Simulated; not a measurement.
GeH2F4: results and run times by method

GeH2F4 has 7 atoms, and is taken here as neutral and with spin multiplicity 1. A geometry optimisation at the r²SCAN-D4/def2-SVP level (98 basis functions) needed 8.4 s, on 4 threads of an AMD EPYC 7B13 (Zen 3).

Neighbour distances at the start: Ge–F 1.69 to 1.70 Å, H–H 0.72 Å. No bond of normal length joins GeF4 and H2, which come within 2.13 Å. Geometry optimisation, run with an electronic-structure code. Settings: def2-SVP (98 functions). r²SCAN-D4 took 8.4 s on 4 threads of an AMD EPYC 7B13 (Zen 3). Result: energy −2476.93549 hartree, dipole 0.03 D.

Neighbour distances at the start: Ge–F 1.73 to 1.75 Å, H–H 0.70 Å. No bond of normal length joins GeF4 and H2, which come within 2.19 Å. Geometry optimisation, run with an electronic-structure code. Settings: def2-SVP (98 functions). BLYP-D4 took 7.3 s on 2 threads of an Intel Xeon 6975P-C (Granite Rapids). Result: energy −2477.13456 hartree, dipole 0.02 D.

The r²SCAN-D4 run was launched with:
    dft run input.yaml --threads 4 --pin off --max-ram 5120MiB --backend cpu --events-out ev --progress --plain --runs-dir out

Times are wall-clock times, each measured once on a host shared with other jobs, which makes it rough. The program was a development build of December 2026, and later builds may differ in speed. Unless noted, its times include a search for a lower state from other starts. Results belong to these settings; their convergence is not shown here.
